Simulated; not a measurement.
# How long does r²SCAN take for C5H5NS?

C5H5NS (SMILES C=CC=C(S)C#N) has 12 atoms, and is taken here as neutral and with spin multiplicity 1. A run at the r²SCAN-D4/def2-SVP level (127 basis functions) needed 4.5 s, on 2 threads of an Intel Xeon at 2.5 GHz (Skylake/Cascade Lake). Every run below took under ten seconds.

Neighbour distances include: C–S 1.78 Å, C–N 1.15 Å, C–C 1.33 to 1.43 Å, S–H 1.33 Å. Single points, computed with an electronic-structure code. Hardware for each run: 2 threads of an Intel Xeon at 2.5 GHz (Skylake/Cascade Lake).

| Method | Basis | Energy (hartree) | HOMO–LUMO gap (eV) | Wall time | Notes |
| --- | --- | --- | --- | --- | --- |
| r²SCAN-D4 | def2-SVP (127 functions) | −645.94115 | 3.10 | 4.5 s | no search from other starts |
| HF | STO-3G (44 functions) | −636.74796 | – | 0.75 s |  |

No cost ratio is given, since the runs differ in settings.

The r²SCAN-D4/def2-SVP run was launched with `dft run input.yaml --threads 2 --pin off --max-ram 5220MiB --events-out events.jsonl --progress --plain --runs-dir runs`.

Each time is the wall time of a single run on a host shared with other jobs, which makes it rough. The times of the program are those of a development build of December 2026. Unless noted, its times include a search for a lower state from other starts. The results hold for the settings shown, and need not be converged.
